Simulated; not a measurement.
# The cost of calculations on SiNH2OBrF

SiNH2OBrF (SMILES N[Si]([O])F.[Br]) has 7 atoms, and is taken here as neutral and with spin multiplicity 2. A run at the r²SCAN-D4/def2-SVP level (102 basis functions) finished in 5.4 s, on 2 threads of an Arm Neoverse V2.

Neighbour distances: Si–F 1.59 Å, Si–O 1.50 Å, Si–N 1.70 Å, N–H 1.01 Å. No bond of normal length joins Br and SiNH2OF, which come within 3.05 Å. Single points, run with an electronic-structure code. Settings: unrestricted. Hardware for each run: 2 threads of an Arm Neoverse V2.
- r²SCAN-D4 (def2-SVP, 102 functions; no search from other starts): 5.4 s; energy −3094.00283 hartree
- HF (STO-3G, 44 functions): 2.5 s; energy −3056.97934 hartree

No ratio is drawn from the two times, since the runs differ in settings.

The r²SCAN-D4/def2-SVP run was launched with `dft run input.yaml --threads 2 --pin off --max-ram 4350MiB --events-out events.jsonl --progress --plain --runs-dir runs`.

Times are wall-clock times, each measured once on a host shared with other jobs, which makes it rough. The times of the program are those of a development build of December 2026. Unless noted, its times include a search for a lower state from other starts. The results hold for the settings shown, and need not be converged.
